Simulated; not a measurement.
# What PBE and CCSDT(Q) cost for TaSi

TaSi has 2 atoms, and is taken here with a charge of +1 and with spin multiplicity 9, which need not be its ground state. A run at the CCSDT(Q)/def2-TZVPP level (98 basis functions) needed 22 s, on one NVIDIA H100 GPU and 2 threads of an AMD EPYC 7R13 (Zen 3). Every run below took under a minute.

Neighbour distances: Ta–Si 2.44 Å. Single points, computed with an electronic-structure code. Settings: unrestricted; core potential.

| Method | Basis | Energy (hartree) | Correlation energy (hartree) | Wall time | Hardware | Notes |
| --- | --- | --- | --- | --- | --- | --- |
| PBE | def2-TZVPP (98 functions) | −345.66653 | – | 9.5 s | 1 × NVIDIA H100 + 2 threads, AMD EPYC 7R13 (Zen 3) |  |
| r²SCAN | def2-TZVPP (98 functions) | −345.81855 | – | 9.0 s | 1 × NVIDIA H100 + 2 threads, AMD EPYC 7R13 (Zen 3) |  |
| HF | def2-TZVPP (98 functions) | −344.79874 | – | 8.0 s | 1 thread, AMD EPYC 7R13 (Zen 3) |  |
| B3LYP | def2-TZVPP (98 functions) | −345.80371 | – | 3.2 s | 1 × NVIDIA H100 + 2 threads, AMD EPYC 7R13 (Zen 3) |  |
| PBE0 | def2-TZVPP (98 functions) | −345.66463 | – | 8.0 s | 1 × NVIDIA H100 + 2 threads, AMD EPYC 7R13 (Zen 3) |  |
| ωB97M-V | def2-TZVPP (98 functions) | −345.66866 | – | 10 s | 1 × NVIDIA H100 + 2 threads, AMD EPYC 7R13 (Zen 3) |  |
| B2PLYP | def2-TZVPP (98 functions) | −345.46961 | – | 14 s | 1 × NVIDIA H100 + 2 threads, AMD EPYC 7R13 (Zen 3) | 9 frozen orbitals |
| RPA@PBE | def2-TZVPP (98 functions) | −344.99730 | −0.22408 | 9.5 s | 1 × NVIDIA H100 + 2 threads, AMD EPYC 7R13 (Zen 3) | 9 frozen orbitals |
| CCSD(T) | def2-TZVPP (98 functions) | −344.88718 | −0.08843 | 35 s | 1 × NVIDIA H100 + 2 threads, AMD EPYC 7R13 (Zen 3) | 9 frozen orbitals |
| CCSD(T) | def2-QZVPP (151 functions) | −344.90131 | −0.09257 | 29 s | 1 × NVIDIA H100 + 2 threads, AMD EPYC 7R13 (Zen 3) | 9 frozen orbitals |
| CCSDT(Q) | def2-TZVPP (98 functions) | −344.88793 | −0.08918 | 22 s | 1 × NVIDIA H100 + 2 threads, AMD EPYC 7R13 (Zen 3) | 9 frozen orbitals |

No ratio to PBE/def2-TZVPP is drawn for the higher levels, because of different settings or searches for a lower state. CCSDT(Q)/def2-TZVPP lies 0.75 millihartree below CCSD(T)/def2-TZVPP.

The CCSDT(Q)/def2-TZVPP run was launched with `dft run in.yaml --threads 2 --pin off --events-out ev --progress --plain --max-ram 24576MiB --backend cuda --devices 0, --max-vram 18GiB`.

Times are wall-clock times, each measured once on a shared host, where other jobs can slow it. Other jobs may have used the GPU too. The program was a development build of December 2026, and later builds may differ in speed. Unless noted, its times include a search for a lower state from other starts. The results hold for the settings shown, and need not be converged.
